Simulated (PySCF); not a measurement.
# What ωB97X-D and PBE0 cost for As4Se4

As4Se4 has 8 atoms, and is taken here as neutral and with spin multiplicity 1. An NMR calculation at the PBE0/pcSseg-1 level (328 basis functions) took 4.4 min in PySCF, on 1 thread of an Arm Neoverse V1.

Neighbour distances: As–Se 2.37 Å, As–As 2.57 Å. NMR calculations, computed with PySCF 2.14.0 (with in-house routines). Settings: pcSseg-1 (328 functions); density fitting. Each one ran with 1 thread of an Arm Neoverse V1.

| Method | HOMO–LUMO gap (eV) | Wall time | Notes |
| --- | --- | --- | --- |
| PBE0 | 3.99 | 4.4 min | also field gradients, a triplet excitation and fields on a grid |
| ωB97X-D | 7.32 | 5.1 min |  |

No cost ratio is given, since the runs differ in settings.

Times are wall-clock times, each measured once on a shared host, where other jobs can slow it. Results belong to these settings; their convergence is not shown here.
